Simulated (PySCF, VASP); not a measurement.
# SiH2S2 at 4 levels of theory: results, times and hardware

The system is SiH2S2 in a periodic box. A run at the G₀W₀@PBE0 level (5 atoms, 1×1×1 k mesh) needed 28 s in PySCF, on 2 threads of an Intel Xeon at 2.7 GHz, building on an earlier run.

Cell: 5 atoms, edges of 13.000, 12.000 and 11.000 Å, angles of 90°. Single points, run with PySCF 2.14.0. Settings: Gaussian basis cc-pvdz (all-electron); a 1×1×1 k mesh; no spin polarisation; integrals read from an earlier run. Each one ran with 2 threads of an Intel Xeon at 2.7 GHz.

| Method | Gap (eV) | Correlation energy (eV/atom) | Wall time | Notes |
| --- | --- | --- | --- | --- |
| RPA@PBE | – | −3.262 | 32 s | 15 frozen bands; time includes a second solve with a finite-size correction |
| G₀W₀@PBE0 | 8.64 | – | 28 s | 15 frozen bands |

No ratio is drawn from the two times, because of a start from an earlier run. The 8.64 eV of G₀W₀@PBE0 is a quasiparticle gap; its starting point has 4.98 eV.

The cell is the same as above. Single points with forces and stress, computed with VASP 6.6.1. Settings: a 1×1×1 k mesh; no spin polarisation. Each run used 1 MPI rank on an Intel Xeon 6975P-C (Granite Rapids).

| Method | Basis | Gap (eV) | Largest force (eV/Å) | Notes |
| --- | --- | --- | --- | --- |
| PBE | PAW (H, S, Si), 520 eV | 3.14 | 0.312 |  |
| r²SCAN0-D3(BJ) | PAW (H_s, S, Si), 400 eV | 5.07 | 0.287 | PRECFOCK = Fast; also fields on a grid |

The G₀W₀@PBE0 run was launched with `OMP_NUM_THREADS=2 python -u run.py > log`.

Each time is the wall time of a single run on a shared host, where other jobs can slow it. Gaps lie between the cell's highest filled and lowest empty level on the k mesh. The results hold for the settings shown, and need not be converged.
